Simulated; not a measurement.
# The cost of calculations on Mo19S36

The system is a supercell of composition Mo19S36 with a charge of +3 per cell. A run at the HSE06 level (55 atoms, 1×1×1 shifted k mesh) needed 2.4 min, on one NVIDIA H100 GPU and 2 threads of an AMD EPYC 7R13 (Zen 3), building on an earlier run. Every run below took under five minutes.

Cell: 55 atoms, edges of 9.367, 9.367 and 12.083 Å, angles of 90°, 90° and 120°, 16.69 Å³ per atom. Single points with forces, run with an electronic-structure code. Settings: a 1×1×1 shifted k mesh; spin-polarised; total moment held. Hardware for each run: one NVIDIA H100 GPU and 2 threads of an AMD EPYC 7R13 (Zen 3).
- LDA (plane waves to 420 eV with PAW (an earlier set)): 7.2 s; gap 0.10 eV, largest force 0.401 eV/Å, net moment 1.00 μB
- PBE (plane waves to 550 eV with PAW (an earlier set)): 10 s; gap 0.31 eV, largest force 0.041 eV/Å, net moment 1.00 μB
- r²SCAN (plane waves to 500 eV with PAW (an earlier set)): 15 s; gap 0.74 eV, largest force 0.245 eV/Å, net moment 1.00 μB
- HSE06 (plane waves to 420 eV with PAW (an earlier set); started from an earlier run; also populations, field gradients and analysis of states): 2.4 min; largest force 0.602 eV/Å

No ratio to PBE is drawn for r²SCAN or HSE06, since the runs differ in settings. At one k point in this cell, the results of HSE06 may be off.

Times are wall-clock times, each measured once on a shared host, where other jobs can slow it. Other jobs may have used the GPU too. The program was a development build of December 2026, and later builds may differ in speed. With spin, its times can include a search for a lower state. Gaps lie between the cell's highest filled and lowest empty level on the k mesh. The 1×1×1 mesh is coarse, and a denser one would cost more. Results belong to these settings; their convergence is not shown here.
